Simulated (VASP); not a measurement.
# The cost of calculations on PtPdAu

The system is a crystal of composition PtPdAu. A run at the r²SCAN level (3 atoms, 14×14×6 k mesh) needed 5.0 min in VASP, with 1 MPI rank on an Intel Xeon.

Cell: 3 atoms, space group P3m1, edges of 2.850, 2.850 and 6.986 Å, angles of 90°, 90° and 120°, 16.38 Å³ per atom. Single points with forces and stress, run with VASP 6.6.1. Settings: no spin polarisation.
- PBE (plane waves to 520 eV with PAW (Au, Pd, Pt); 11×11×4 mesh): 37 s with 1 MPI rank on an Intel Xeon Platinum 8559C (Emerald Rapids); no gap, pressure −1.8 GPa, largest force 0.154 eV/Å
- PBEsol (plane waves to 500 eV with PAW (Au, Pd, Pt); 18×18×6 mesh; also fields on a grid): 2.8 min with 1 MPI rank on an AMD EPYC (Zen 5); no gap, pressure −10.8 GPa, largest force 0.101 eV/Å
- r²SCAN (plane waves to 550 eV with PAW (Au, Pd, Pt); 14×14×6 mesh; also fields on a grid): 5.0 min with 1 MPI rank on an Intel Xeon; no gap, pressure −5.6 GPa, largest force 0.123 eV/Å

No ratio to PBE is drawn for r²SCAN, since the runs differ in hardware and settings. The time of r²SCAN includes a first step with PBE, which took 86 s.

Each step of the r²SCAN run was launched with `mpirun -np 1 vasp_std > vasp.out`.

Each time is the wall time of a single run on a host shared with other jobs, which makes it rough. The results hold for the settings shown, and need not be converged.
